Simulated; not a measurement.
# The cost of calculations on C4H6ClO

C4H6ClO (SMILES C=CC(C)([O])Cl) has 12 atoms, and is taken here as neutral and with spin multiplicity 2. A geometry optimisation at the PBE0-D4/def2-TZVPP level (281 basis functions) took 3.3 min, on 4 threads of an Intel Xeon at 2.7 GHz. Every run below took under five minutes.

Neighbour distances at the start: C–Cl 1.91 Å, C–O 1.32 Å, C–C 1.35 to 1.53 Å, C–H 1.10 to 1.11 Å. Geometry optimisations, run with an electronic-structure code. Settings: unrestricted. Each one ran with 4 threads of an Intel Xeon at 2.7 GHz.

| Method | Basis | Energy (hartree) | Dipole (D) | Wall time |
| --- | --- | --- | --- | --- |
| PBE-D4 | def2-SVP (118 functions) | −690.58981 | 2.92 | 16 s |
| HF | 6-31G* (106 functions) | −689.24341 | 2.80 | 58 s |
| PBE0-D4 | def2-TZVPP (281 functions) | −691.06175 | 2.73 | 3.3 min |

No ratio to PBE-D4/def2-SVP is drawn for PBE0-D4/def2-TZVPP, since the runs differ in settings.

The PBE0-D4/def2-TZVPP run was launched with `dft run input.yaml --threads 4 --pin off --max-ram 10240MiB --backend cpu --events-out ev --progress --plain --runs-dir out`.

Times are wall-clock times, each measured once on a shared host, where other jobs can slow it. The program was a development build of December 2026, and later builds may differ in speed. Unless noted, its times include a search for a lower state from other starts. The results hold for the settings shown, and need not be converged.
